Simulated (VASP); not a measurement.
# LiCu3: results and run times by method

The system is a crystal of composition LiCu3. A run at the r²SCAN level (4 atoms, 8×8×8 k mesh) needed 4.2 min in VASP, with 1 MPI rank on an Intel Xeon Platinum 8488C (Sapphire Rapids). Every run below took under five minutes.

Cell: 4 atoms, space group I4/mmm, edges of 4.413 Å, angles of 132.1°, 132.1° and 70°, 11.58 Å³ per atom. Single points with forces and stress, run with VASP 6.6.1. Settings: plane waves to 520 eV with PAW (Cu, Li_sv); an 8×8×8 k mesh; no spin polarisation.

| Method | Gap (eV) | Wall time | Hardware | Notes |
| --- | --- | --- | --- | --- |
| LDA | none | 76 s | 1 MPI rank, AMD EPYC 9R14 (Zen 4) | also fields on a grid |
| r²SCAN | none | 4.2 min | 1 MPI rank, Intel Xeon Platinum 8488C (Sapphire Rapids) |  |

No ratio is drawn from the two times, since the runs differ in hardware and settings. The time of r²SCAN includes a first step with PBE, which took 48 s.

Each step of the r²SCAN run was launched with `mpirun -np 1 vasp_std > vasp.out`.

Each time is the wall time of a single run on a shared host, where other jobs can slow it. Results belong to these settings; their convergence is not shown here.
